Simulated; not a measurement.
# CH8AlSi2: results and run times by method

CH8AlSi2 (SMILES [CH3][Al+][SiH2][SiH3]) has 12 atoms, and is taken here with a charge of +1 and with spin multiplicity 1. A run at the CCSD(T)/def2-SVP level (108 basis functions) took 5.4 s, on 2 threads of an Intel Xeon Platinum 8259CL (Cascade Lake). Every run below took under a minute.

Neighbour distances include: Si–Si 2.38 Å, Al–Si 2.47 Å, Al–C 1.94 Å, Si–H 1.49 to 1.50 Å. Single points, computed with an electronic-structure code. Each run used 2 threads of an Intel Xeon Platinum 8259CL (Cascade Lake).
- PBE0 (def2-TZVPD, 238 functions; also forces): 11 s; energy −863.68951 hartree, HOMO–LUMO gap 5.61 eV
- MP2 (def2-TZVPP, 269 functions; 16 frozen orbitals): 7.8 s; energy −862.58642 hartree, correlation energy −0.48068 hartree
- CCSD(T) (def2-SVP, 108 functions; 16 frozen orbitals): 5.4 s; energy −862.24444 hartree, correlation energy −0.47258 hartree

No ratio to PBE0/def2-TZVPD is drawn for MP2/def2-TZVPP or CCSD(T)/def2-SVP, since the runs differ in settings.

Another geometry was used too. Neighbour distances include: Si–Si 2.40 Å, Al–Si 2.43 Å, Al–C 1.97 Å, Si–H 1.46 to 1.50 Å. Single point, run with an electronic-structure code. Settings: def2-SVP (108 functions); no search from other starts. r²SCAN-D4 took 2.4 s on 2 threads of an Intel Xeon Platinum 8259CL (Cascade Lake). Result: energy −863.65766 hartree, HOMO–LUMO gap 4.46 eV.

The CCSD(T)/def2-SVP run was launched with `dft run input.yaml --threads 2 --pin off --max-ram 4350MiB --events-out events.jsonl --progress --plain --runs-dir runs`.

Each time is the wall time of a single run on a host shared with other jobs, which makes it rough. The program was a development build of December 2026, and later builds may differ in speed. Unless noted, its times include a search for a lower state from other starts. The results hold for the settings shown, and need not be converged.
